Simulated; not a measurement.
# How long does CCSD(T) take for C6H5BS?

C6H5BS (SMILES C#CC1=CB(S)C=C1) has 13 atoms, and is taken here as neutral and with spin multiplicity 1. A run at the CCSD(T)/def2-SVP level (141 basis functions) needed 93 s, on 2 threads of an AMD EPYC (Zen 3). Every run below took under five minutes.

Neighbour distances include: B–S 1.78 Å, C–C 1.22 to 1.51 Å, B–C 1.57 Å, S–H 1.35 Å. Single points, computed with an electronic-structure code. Hardware for each run: 2 threads of an AMD EPYC (Zen 3).

| Method | Basis | Energy (hartree) | Correlation energy (hartree) | Wall time | Notes |
| --- | --- | --- | --- | --- | --- |
| MP2 | def2-TZVPP (329 functions) | −653.55176 | −1.18554 | 44 s | 12 frozen orbitals |
| CCSD(T) | def2-SVP (141 functions) | −653.02363 | −1.07202 | 93 s | 12 frozen orbitals |

No ratio is drawn from the two times, since the runs differ in settings.

Another geometry was used too. Neighbour distances include: B–S 1.76 Å, C–C 1.20 to 1.49 Å, B–C 1.56 to 1.57 Å, S–H 1.33 Å. Single point, run with an electronic-structure code. Settings: def2-SVP (141 functions); no search from other starts. r²SCAN-D4 took 6.9 s on 2 threads of an AMD EPYC (Zen 3). Result: energy −654.11732 hartree, HOMO–LUMO gap 2.12 eV.

The CCSD(T)/def2-SVP run was launched with `dft run input.yaml --threads 2 --pin off --max-ram 5220MiB --events-out events.jsonl --progress --plain --runs-dir runs`.

Each time is the wall time of a single run on a host shared with other jobs, which makes it rough. The times of the program are those of a development build of December 2026. Unless noted, its times include a search for a lower state from other starts. Results belong to these settings; their convergence is not shown here.
